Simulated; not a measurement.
# Timings for Ga4Sb5: PBE, PBE0 and more

Ga4Sb5 has 9 atoms, and is taken here as neutral and with spin multiplicity 2. A run at the PBE0-D4/def2-SVP level (258 basis functions) needed 88 s, on 4 threads of an Arm Neoverse N1, building on an earlier run. Every run below took under five minutes.

Neighbour distances: Sb–Sb 2.91 to 2.94 Å, Ga–Sb 2.49 to 2.84 Å, Ga–Ga 2.89 Å. Single points, computed with an electronic-structure code. Settings: def2-SVP (258 functions); unrestricted; no search from other starts; core potential; started from an earlier run. Each one ran with 4 threads of an Arm Neoverse N1.
- PBE-D4: 29 s; energy −8898.81156 hartree
- r²SCAN-D4 (also forces): 77 s; energy −8900.39421 hartree, dipole 1.15 D
- PBE0-D4: 88 s; energy −8898.99804 hartree

No ratio to PBE-D4 is drawn for r²SCAN-D4 or PBE0-D4, because of different settings or a start from an earlier run.

The PBE0-D4 run was launched with `dft run in.yaml --threads 4 --pin off --events-out ev --progress --plain --max-ram 6963MiB`.

Times are wall-clock times, each measured once on a shared host, where other jobs can slow it. The times of the program are those of a development build of December 2026. The results hold for the settings shown, and need not be converged.
